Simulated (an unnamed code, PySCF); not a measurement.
# The cost of calculations on C5H8

C5H8 (SMILES CCC1=CC1) has 13 atoms, and is taken here as neutral and with spin multiplicity 1. A run at the CCSD(T)/def2-TZVPP level (267 basis functions) took 3.0 min in the unnamed code, on 4 threads of an Arm Neoverse V2.

Neighbour distances: C–C 1.29 to 1.52 Å, C–H 1.08 to 1.10 Å. Single points, computed with the unnamed code. Each run used 4 threads of an Arm Neoverse V2.

| Method | Basis | Energy (hartree) | Correlation energy (hartree) | HOMO–LUMO gap (eV) | Dipole (D) | Wall time | Notes |
| --- | --- | --- | --- | --- | --- | --- | --- |
| LDA | def2-TZVPP (267 functions) | −193.48128 | – | 5.04 | – | 1.2 s |  |
| BLYP-D4 | def2-TZVPP (267 functions) | −195.24216 | – | 5.15 | – | 2.0 s |  |
| B97M-V | def2-TZVPP (267 functions) | −195.33711 | – | 5.71 | – | 9.0 s |  |
| r²SCAN-D4 | def2-TZVPP (267 functions) | −195.20588 | – | 5.59 | 1.01 | 4.8 s | also forces |
| HSE06-D4 | def2-TZVPP (267 functions) | −195.08088 | – | 6.56 | – | 2.8 s |  |
| PBE0-D4 | def2-TZVPP (267 functions) | −195.09371 | – | 7.35 | – | 2.7 s |  |
| r²SCANh-D4 | def2-TZVPP (267 functions) | −195.19885 | – | 6.40 | – | 4.6 s |  |
| B2PLYP | def2-TZVPP (267 functions) | −195.14120 | – | – | – | 6.0 s | 5 frozen orbitals |
| MP2 | def2-QZVPP (525 functions) | −194.86955 | −0.88435 | – | – | 28 s | 5 frozen orbitals |
| RPA@PBE | def2-TZVPP (267 functions) | −195.30932 | −1.37609 | – | – | 6.0 s | 5 frozen orbitals |
| CCSD(T) | def2-TZVPP (267 functions) | −194.88900 | −0.91252 | – | – | 3.0 min | 5 frozen orbitals |

With matching settings and hardware, B2PLYP/def2-TZVPP took about 4.8 times as long as LDA/def2-TZVPP, RPA@PBE/def2-TZVPP about 4.8 times and CCSD(T)/def2-TZVPP about 150 times. No ratio to LDA/def2-TZVPP is drawn for r²SCAN-D4/def2-TZVPP or MP2/def2-QZVPP, since the runs differ in settings.

Another geometry was used too. Neighbour distances: C–C 1.30 to 1.53 Å, C–H 1.06 to 1.10 Å. NMR calculations, run with PySCF 2.14.0 (with in-house routines). Settings: pcSseg-1 (125 functions); density fitting. Each run used 1 thread of an Arm Neoverse N1.

| Method | Mean C shielding (ppm) | Mean H shielding (ppm) | HOMO–LUMO gap (eV) |
| --- | --- | --- | --- |
| OPBE | 131.9 | 29.45 | 5.26 |
| PBE0 | 129.3 | 29.48 | 7.38 |

The CCSD(T)/def2-TZVPP run was launched with `dft run in.yaml --threads 4 --pin off --events-out ev --progress --plain --max-ram 10444MiB`.

Times are wall-clock times, each measured once on a host shared with other jobs, which makes it rough. The unnamed code was a development build of December 2026, and later builds may differ in speed. Unless noted, its times include a search for a lower state from other starts. The results hold for the settings shown, and need not be converged.
